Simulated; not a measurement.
# AlSiH3SF2: results and run times by method

AlSiH3SF2 has 8 atoms, and is taken here as neutral and with spin multiplicity 1. A run at the CCSD(T)/def2-TZVPP level (230 basis functions) needed 5.8 min, on 4 threads of an Arm Neoverse N1, building on an earlier run. Every run below took under ten minutes.

Neighbour distances: Si–S 2.17 Å, Al–S 2.15 Å, Al–F 1.65 to 1.66 Å, Si–H 1.49 Å. Single points, run with an electronic-structure code. Settings: no search from other starts; started from an earlier run. Hardware for each run: 4 threads of an Arm Neoverse N1.

| Method | Basis | Energy (hartree) | Correlation energy (hartree) | HOMO–LUMO gap (eV) | Dipole (D) | Wall time | Notes |
| --- | --- | --- | --- | --- | --- | --- | --- |
| PBE-D4 | def2-TZVP (191 functions) | −1131.30216 | – | 4.87 | 1.42 | 2.9 s | also forces |
| revPBE-D4 | def2-TZVP (191 functions) | −1131.70449 | – | 4.98 | – | 2.5 s |  |
| r²SCAN-D4 | def2-TZVP (191 functions) | −1131.79227 | – | 5.61 | – | 5.5 s |  |
| HF | def2-TZVP (191 functions) | −1129.36195 | – | 12.64 | – | 2.1 s |  |
| B3LYP-D4 | def2-TZVP (191 functions) | −1132.02426 | – | 6.38 | – | 3.6 s |  |
| HSE06-D4 | def2-TZVP (191 functions) | −1131.35806 | – | 6.16 | – | 3.8 s |  |
| PBE0-D4 | def2-TZVP (191 functions) | −1131.38652 | – | 6.93 | – | 3.8 s |  |
| B2PLYP | def2-TZVP (191 functions) | −1131.48208 | – | – | – | 6.5 s | 17 frozen orbitals |
| MP2 | def2-TZVP (191 functions) | −1130.22088 | −0.85892 | – | – | 3.0 s | 17 frozen orbitals |
| RPA@PBE | def2-TZVP (191 functions) | −1130.67032 | −1.37798 | – | – | 5.5 s | 17 frozen orbitals |
| CCSD(T) | def2-TZVPP (230 functions) | −1130.30095 | −0.93823 | – | – | 5.8 min | 17 frozen orbitals |

No ratio to PBE-D4/def2-TZVP is drawn for the higher levels, since the runs differ in settings.

The CCSD(T)/def2-TZVPP run was launched with `dft run in.yaml --threads 4 --pin off --events-out ev --progress --plain --max-ram 3916MiB`.

Times are wall-clock times, each measured once on a shared host, where other jobs can slow it. The program was a development build of December 2026, and later builds may differ in speed. Results belong to these settings; their convergence is not shown here.
